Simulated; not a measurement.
# The cost of calculations on Al2O

Al2O has 3 atoms, and is taken here as neutral and with spin multiplicity 5, which need not be its ground state. A run at the CCSD(T)/def2-QZVPP level (197 basis functions) took 7.5 min, on 4 threads of an Arm Neoverse V2.

Neighbour distances: Al–O 1.70 Å. Single points, computed with an electronic-structure code.

| Method | Basis | Energy (hartree) | Correlation energy (hartree) | Wall time | Hardware | Notes |
| --- | --- | --- | --- | --- | --- | --- |
| BLYP | def2-QZVPP (197 functions) | −560.02379 | – | 58 s | 1 thread, Arm Neoverse V2 | unrestricted |
| PBE | def2-QZVPP (197 functions) | −559.67558 | – | 48 s | 1 thread, Arm Neoverse V2 | unrestricted |
| B97M-V | def2-QZVPP (197 functions) | −559.86343 | – | 3.2 min | 1 thread, Arm Neoverse V2 | unrestricted |
| r²SCAN | def2-QZVPP (197 functions) | −559.94109 | – | 81 s | 1 thread, Arm Neoverse V2 | unrestricted |
| HF | def2-QZVPP (197 functions) | −558.70119 | – | 41 s | 1 thread, Arm Neoverse V2 | unrestricted |
| B3LYP | def2-QZVPP (197 functions) | −560.05127 | – | 73 s | 1 thread, Arm Neoverse V2 | unrestricted |
| PBE0 | def2-QZVPP (197 functions) | −559.70832 | – | 85 s | 1 thread, Arm Neoverse V2 | unrestricted |
| ωB97M-V | def2-QZVPP (197 functions) | −559.94395 | – | 1.9 min | 1 thread, Arm Neoverse V2 | unrestricted |
| B2PLYP | def2-QZVPP (197 functions) | −559.74040 | – | 75 s | 1 thread, Arm Neoverse V2 | 11 frozen orbitals; unrestricted |
| MP2 | STO-3G (23 functions) | −551.61630 | −0.06747 | 2.1 s | 1 thread, Arm Neoverse V1 | 11 frozen orbitals; restricted open-shell |
| RPA@PBE | cc-pVDZ (50 functions) | −558.99849 | −0.43472 | 13 s | 1 thread, Arm Neoverse V1 | 11 frozen orbitals; unrestricted |
| CCSD(T) | def2-TZVPP (115 functions) | −558.99193 | −0.30953 | 22 s | 1 × NVIDIA H100 + 2 threads, AMD EPYC 7R13 (Zen 3) | 11 frozen orbitals; unrestricted |
| CCSD(T) | def2-QZVPP (197 functions) | −559.03413 | −0.33293 | 7.5 min | 4 threads, Arm Neoverse V2 | 11 frozen orbitals; unrestricted |

No ratio to PBE/def2-QZVPP is drawn for the higher levels, because of different hardware or settings or searches for a lower state.

The CCSD(T)/def2-QZVPP run was launched with `dft run in.yaml --threads 4 --pin off --events-out ev --progress --plain --max-ram 9574MiB`.

Each time is the wall time of a single run on a host shared with other jobs, which makes it rough. Other jobs may have used the GPU too. The times of the program are those of a development build of December 2026. Unless noted, its times include a search for a lower state from other starts. The results hold for the settings shown, and need not be converged.
